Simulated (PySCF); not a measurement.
# How long does ωB97X take for C2H6S2?

C2H6S2 has 10 atoms, and is taken here with a charge of −1 and with spin multiplicity 2. A run at the ωB97X-D3(BJ)/ma-def2-TZVP level (188 basis functions) took 15 s in PySCF, on 1 thread of an Intel Xeon Platinum 8375C (Ice Lake).

Neighbour distances: C–S 1.82 Å, C–C 1.52 Å, S–H 1.35 Å, C–H 1.10 Å. Single points, run with PySCF 2.14.0 (with in-house routines). Settings: ma-def2-TZVP (188 functions); unrestricted; density fitting. Hardware for each run: 1 thread of an Intel Xeon Platinum 8375C (Ice Lake).
- BLYP-D3(BJ): 17 s; energy −876.20169 hartree
- ωB97X-D3(BJ): 15 s; energy −876.30096 hartree

On like hardware and at like settings, ωB97X-D3(BJ) took about 0.87 times as long as BLYP-D3(BJ). A ratio under one can come from fewer iterations or a quieter host. The highest filled level lies above zero in at least one run, where the extra charge is then held only by the finite basis.

Each time is the wall time of a single run on a host shared with other jobs, which makes it rough. Results belong to these settings; their convergence is not shown here.
